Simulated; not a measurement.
What PBE and CCSD(T) cost for MoNH

MoNH has 3 atoms, and is taken here as neutral and with spin multiplicity 9, which need not be its ground state. A run at the CCSD(T)/def2-QZVPP level (168 basis functions) took 17 s, on one NVIDIA H100 GPU and 2 threads of an AMD EPYC 7R13 (Zen 3). Every run below took under a minute.

Neighbour distances: Mo–N 2.06 Å, N–H 1.03 Å. Single points, computed with an electronic-structure code. Settings: core potential.

Method    Basis                       Energy (hartree)  Correlation energy (hartree)  Wall time  Hardware                                            Notes
PBE       def2-SVP (50 functions)     −123.14198        –                             5.5 s      1 thread, Arm Neoverse V1                           unrestricted
r²SCAN    def2-SVP (50 functions)     −123.21571        –                             12 s       1 thread, Arm Neoverse V1                           unrestricted
HF        def2-SVP (50 functions)     −122.38718        –                             0.66 s     1 thread, Arm Neoverse V1                           unrestricted
B3LYP     def2-SVP (50 functions)     −123.21015        –                             2.5 s      1 thread, Arm Neoverse V1                           unrestricted
HSE06     def2-SVP (50 functions)     −123.12792        –                             3.6 s      1 thread, Arm Neoverse V1                           unrestricted
ωB97M-V   def2-SVP (50 functions)     −123.08164        –                             14 s       1 thread, Arm Neoverse V1                           unrestricted
B2PLYP    def2-SVP (50 functions)     −122.95067        –                             3.0 s      1 thread, Arm Neoverse V1                           5 frozen orbitals; unrestricted
MP2       def2-SVP (50 functions)     −122.70222        −0.32336                      1.9 s      1 thread, Arm Neoverse V1                           1 frozen orbital; restricted open-shell; also forces
RPA@PBE   def2-SVP (50 functions)     −122.69779        −0.32802                      7.0 s      1 thread, Arm Neoverse V1                           5 frozen orbitals; unrestricted
CCSD(T)   def2-SVP (50 functions)     −122.58058        −0.19341                      6.0 s      1 thread, Arm Neoverse V1                           5 frozen orbitals; unrestricted
CCSD(T)   def2-QZVPP (168 functions)  −122.75570        −0.27215                      17 s       1 × NVIDIA H100 + 2 threads, AMD EPYC 7R13 (Zen 3)  5 frozen orbitals; unrestricted
CCSDT(Q)  def2-SVP (50 functions)     −122.58129        −0.19411                      39 s       1 thread, Arm Neoverse V1                           5 frozen orbitals; unrestricted

No ratio to PBE/def2-SVP is drawn for the higher levels, because of different hardware or settings or searches for a lower state. CCSDT(Q)/def2-SVP lies 0.71 millihartree below CCSD(T)/def2-SVP.

The CCSD(T)/def2-QZVPP run was launched with:
    dft run in.yaml --threads 2 --pin off --events-out ev --progress --plain --max-ram 24576MiB --backend cuda --devices 0, --max-vram 18GiB

Times are wall-clock times, each measured once on a host shared with other jobs, which makes it rough. Other jobs may have used the GPU too. The program was a development build of December 2026, and later builds may differ in speed. Unless noted, its times include a search for a lower state from other starts. Results belong to these settings; their convergence is not shown here.
